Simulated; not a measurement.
# CHAgN at 2 levels of theory: results, times and hardware

CHAgN has 4 atoms, and is taken here as neutral and with spin multiplicity 2. A run at the CCSD(T)/def2-TZVP level (108 basis functions) needed 43 s, on 2 threads of an Arm Neoverse V2. Every run below took under a minute.

Neighbour distances: C–N 1.15 Å, C–H 1.07 Å. No bond of normal length joins CHN and Ag, which come within 2.76 Å. Single points, run with an electronic-structure code. Settings: unrestricted; core potential. Hardware for each run: 2 threads of an Arm Neoverse V2.
- PBE0 (def2-TZVPD, 123 functions; also forces): 2.5 s; energy −240.31353 hartree, dipole 4.11 D
- CCSD(T) (def2-TZVP, 108 functions; 2 frozen orbitals): 43 s; energy −239.83381 hartree, correlation energy −0.80802 hartree

No cost ratio is given, since the runs differ in settings.

The CCSD(T)/def2-TZVP run was launched with `dft run input.yaml --threads 2 --pin off --max-ram 4350MiB --events-out events.jsonl --progress --plain --runs-dir runs`.

Times are wall-clock times, each measured once on a shared host, where other jobs can slow it. The program was a development build of December 2026, and later builds may differ in speed. Unless noted, its times include a search for a lower state from other starts. Results belong to these settings; their convergence is not shown here.
